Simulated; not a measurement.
# The cost of calculations on C2H2ClFO

C2H2ClFO (SMILES FC1(Cl)CO1) has 7 atoms, and is taken here as neutral and with spin multiplicity 1. A run at the CCSD(T)/def2-TZVPP level (194 basis functions) finished in 97 s, on 2 threads of an Arm Neoverse V1.

Neighbour distances include: C–Cl 1.74 Å, C–F 1.34 Å, C–O 1.36 to 1.45 Å, C–C 1.45 Å. Single points, run with an electronic-structure code. Each run used 2 threads of an Arm Neoverse V1.

| Method | Basis | Energy (hartree) | Correlation energy (hartree) | HOMO–LUMO gap (eV) | Dipole (D) | Wall time | Notes |
| --- | --- | --- | --- | --- | --- | --- | --- |
| LDA | def2-TZVPP (194 functions) | −709.40576 | – | 6.73 | – | 1.3 s |  |
| BLYP-D4 | def2-TZVPP (194 functions) | −712.71428 | – | 6.76 | – | 2.1 s |  |
| B97M-V | def2-TZVPP (194 functions) | −712.57916 | – | 7.62 | – | 11 s |  |
| r²SCAN-D4 | def2-TZVPP (194 functions) | −712.60577 | – | 7.42 | 2.19 | 5.5 s | also forces |
| CAM-B3LYP-D4 | def2-TZVPP (194 functions) | −712.68451 | – | 12.04 | – | 3.5 s |  |
| HSE06-D4 | def2-TZVPP (194 functions) | −712.32545 | – | 8.66 | – | 3.4 s |  |
| PBE0-D4 | def2-TZVPP (194 functions) | −712.34477 | – | 9.46 | – | 3.1 s |  |
| B2PLYP | def2-TZVPP (194 functions) | −712.45467 | – | – | – | 6.0 s | 9 frozen orbitals |
| MP2 | def2-QZVPP (358 functions) | −711.86209 | −1.07539 | – | – | 19 s | 9 frozen orbitals |
| RPA@PBE | def2-TZVPP (194 functions) | −712.23857 | −1.53571 | – | – | 5.5 s | 9 frozen orbitals |
| CCSD(T) | def2-TZVPP (194 functions) | −711.81960 | −1.05670 | – | – | 97 s | 9 frozen orbitals |

At the same numerical settings on the same kind of machine, B2PLYP/def2-TZVPP took about 4.6 times as long as LDA/def2-TZVPP, RPA@PBE/def2-TZVPP about 4.2 times and CCSD(T)/def2-TZVPP about 75 times. No ratio to LDA/def2-TZVPP is drawn for r²SCAN-D4/def2-TZVPP or MP2/def2-QZVPP, since the runs differ in settings.

The CCSD(T)/def2-TZVPP run was launched with `dft run in.yaml --threads 2 --pin off --events-out ev --progress --plain --max-ram 4352MiB`.

Times are wall-clock times, each measured once on a shared host, where other jobs can slow it. The program was a development build of December 2026, and later builds may differ in speed. Unless noted, its times include a search for a lower state from other starts. Results belong to these settings; their convergence is not shown here.
